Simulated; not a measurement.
What HF and r²SCAN cost for CH5FGeO2

CH5FGeO2 (SMILES O[CH2][GeH]([OH])[F]) has 10 atoms, and is taken here as neutral and with spin multiplicity 1. A run at the r²SCAN-D4/def2-SVP level (113 basis functions) took 8.2 s, on 2 threads of an Intel Xeon at 2.5 GHz (Skylake/Cascade Lake). Every run below took under ten seconds.

Neighbour distances include: Ge–F 1.77 Å, Ge–O 1.75 Å, Ge–C 2.01 Å, C–O 1.39 Å. Single points, computed with an electronic-structure code. Each one ran with 2 threads of an Intel Xeon at 2.5 GHz (Skylake/Cascade Lake).

Method     Basis                     Energy (hartree)  Wall time  Notes
r²SCAN-D4  def2-SVP (113 functions)  −2367.81946       8.2 s      no search from other starts
HF         STO-3G (43 functions)     −2337.79222       2.0 s

No cost ratio is given, since the runs differ in settings.

The r²SCAN-D4/def2-SVP run was launched with:
    dft run input.yaml --threads 2 --pin off --max-ram 4350MiB --events-out events.jsonl --progress --plain --runs-dir runs

Times are wall-clock times, each measured once on a shared host, where other jobs can slow it. The times of the program are those of a development build of December 2026. Unless noted, its times include a search for a lower state from other starts. The results hold for the settings shown, and need not be converged.
